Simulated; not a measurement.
# How long does CCSD(T) take for C2InS?

C2InS (SMILES S=C=[C+][In]) has 4 atoms, and is taken here with a charge of +1 and with spin multiplicity 3, which need not be its ground state. A run at the CCSD(T)/def2-TZVPP level (154 basis functions) needed 45 s, on 1 thread of an Intel Xeon 6975P-C (Granite Rapids).

Neighbour distances: In–C 2.61 Å, C–S 1.56 Å, C–C 1.30 Å. Single points, computed with an electronic-structure code. Settings: unrestricted; core potential. Each one ran with 1 thread of an Intel Xeon 6975P-C (Granite Rapids).
- PBE0 (def2-TZVPD, 176 functions; also forces): 16 s; energy −663.98950 hartree
- CCSD(T) (def2-TZVPP, 154 functions; 11 frozen orbitals): 45 s; energy −662.92974 hartree, correlation energy −0.70554 hartree

No cost ratio is given, since the runs differ in settings. ⟨S²⟩ of the unrestricted determinant reaches 2.27, against 2.00 for a pure spin state.

Another geometry was used too. Neighbour distances: In–C 2.63 Å, C–S 1.60 Å, C–C 1.26 Å. Single point, run with an electronic-structure code. Settings: def2-SVP (72 functions); unrestricted; no search from other starts; core potential. r²SCAN-D4 took 1.8 s on 1 thread of an Intel Xeon 6975P-C (Granite Rapids). Result: energy −663.99016 hartree.

The CCSD(T)/def2-TZVPP run was launched with `dft run input.yaml --threads 1 --pin off --max-ram 2610MiB --events-out events.jsonl --progress --plain --runs-dir runs`.

Each time is the wall time of a single run on a shared host, where other jobs can slow it. The times of the program are those of a development build of December 2026. Unless noted, its times include a search for a lower state from other starts. Results belong to these settings; their convergence is not shown here.
